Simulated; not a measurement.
How long does r²SCAN take for GaGeH3O?

GaGeH3O (SMILES [GaH2][O][GeH]) has 6 atoms, and is taken here as neutral and with spin multiplicity 1. A run at the r²SCAN-D4/def2-SVP level (93 basis functions) took 1.5 s, on 2 threads of an Intel Xeon Platinum 8259CL (Cascade Lake).

Neighbour distances: Ge–O 1.77 Å, Ga–O 1.74 Å, Ge–H 1.69 Å, Ga–H 1.55 Å. Single points, run with an electronic-structure code. Hardware for each run: 2 threads of an Intel Xeon Platinum 8259CL (Cascade Lake).

Method     Basis                    Energy (hartree)  HOMO–LUMO gap (eV)  Wall time  Notes
r²SCAN-D4  def2-SVP (93 functions)  −4078.26560       2.77                1.5 s      no search from other starts
HF         STO-3G (44 functions)    −4028.19198       –                   0.40 s

No cost ratio is given, since the runs differ in settings.

The r²SCAN-D4/def2-SVP run was launched with:
    dft run input.yaml --threads 2 --pin off --max-ram 4350MiB --events-out events.jsonl --progress --plain --runs-dir runs

Times are wall-clock times, each measured once on a host shared with other jobs, which makes it rough. The times of the program are those of a development build of December 2026. Unless noted, its times include a search for a lower state from other starts. Results belong to these settings; their convergence is not shown here.
